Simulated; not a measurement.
# How long does r²SCAN take for C6H11O?

C6H11O (SMILES C=C[O+]1CC1(C)C) has 18 atoms, and is taken here with a charge of +1 and with spin multiplicity 1. A run at the r²SCAN-D4/def2-SVP level (153 basis functions) needed 1.9 s, on 4 threads of an Arm Neoverse V1. Every run below took under ten seconds.

Neighbour distances: C–O 1.41 to 1.50 Å, C–C 1.31 to 1.50 Å, C–H 1.08 to 1.09 Å. Single points, computed with an electronic-structure code. Hardware for each run: 4 threads of an Arm Neoverse V1.
- r²SCAN-D4 (def2-SVP, 153 functions; no search from other starts): 1.9 s; energy −309.72206 hartree
- HF (STO-3G, 46 functions): 0.20 s; energy −304.43639 hartree

No ratio is drawn from the two times, since the runs differ in settings.

The r²SCAN-D4/def2-SVP run was launched with `dft run input.yaml --threads 4 --pin off --max-ram 7830MiB --events-out events.jsonl --progress --plain --runs-dir runs`.

Times are wall-clock times, each measured once on a shared host, where other jobs can slow it. The times of the program are those of a development build of December 2026. Unless noted, its times include a search for a lower state from other starts. Results belong to these settings; their convergence is not shown here.
